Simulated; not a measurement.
# The cost of calculations on Si7

Si7 has 7 atoms, and is taken here with a charge of +1 and with spin multiplicity 2. A run at the PBE0-D4/def2-TZVP level (259 basis functions) finished in 1.9 min, on 4 threads of an Intel Xeon 6975P-C (Granite Rapids).

Neighbour distances: Si–Si 2.47 to 2.53 Å. Single points, computed with an electronic-structure code. Settings: def2-TZVP (259 functions); unrestricted; no search from other starts. Each one ran with 4 threads of an Intel Xeon 6975P-C (Granite Rapids).

| Method | Energy (hartree) | Wall time | Notes |
| --- | --- | --- | --- |
| PBE-D4 | −2025.24288 | 14 s | started from an earlier run |
| r²SCAN-D4 | −2026.03896 | 39 s | started from an earlier run |
| PBE0-D4 | −2025.39289 | 1.9 min |  |

No ratio to PBE-D4 is drawn for r²SCAN-D4 or PBE0-D4, because of different settings or a start from an earlier run.

The PBE0-D4 run was launched with `dft run in.yaml --threads 4 --pin off --events-out ev --progress --plain --max-ram 4787MiB`.

Times are wall-clock times, each measured once on a host shared with other jobs, which makes it rough. The program was a development build of December 2026, and later builds may differ in speed. The results hold for the settings shown, and need not be converged.
